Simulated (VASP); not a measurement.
# What PBE and HSE06 cost for RaSi

The system is a crystal of composition RaSi. A run at the HSE06 level (2 atoms, 6×6×6 k mesh) needed 26 min in VASP, with 1 MPI rank on an Intel Xeon.

Cell: 2 atoms, space group Pm-3m, edges of 4.122 Å, angles of 90°, 35.03 Å³ per atom. Single points, computed with VASP 6.6.1. Settings: no spin polarisation.

| Method | Basis | k mesh | Gap (eV) | Pressure (GPa) | Wall time | Hardware |
| --- | --- | --- | --- | --- | --- | --- |
| PBE | PAW (Ra_sv, Si), 500 eV | 8×8×8 | none | 0.0 | 25 s | 1 MPI rank, Intel Xeon |
| r²SCAN | PAW (Ra_sv, Si), 550 eV | 8×8×8 | none | 0.2 | 3.0 min | 1 MPI rank, Intel Xeon Platinum 8259CL (Cascade Lake) |
| HSE06 | PAW (Ra_sv, Si), 400 eV | 6×6×6 | none | −0.7 | 26 min | 1 MPI rank, Intel Xeon |

No ratio to PBE is drawn for r²SCAN or HSE06, since the runs differ in hardware or settings. The times of r²SCAN and HSE06 include a first step with PBE, which took 35 s and 8.4 s.

Each step of the HSE06 run was launched with `mpirun -np 1 vasp_std > vasp.out`.

Each time is the wall time of a single run on a host shared with other jobs, which makes it rough. Results belong to these settings; their convergence is not shown here.
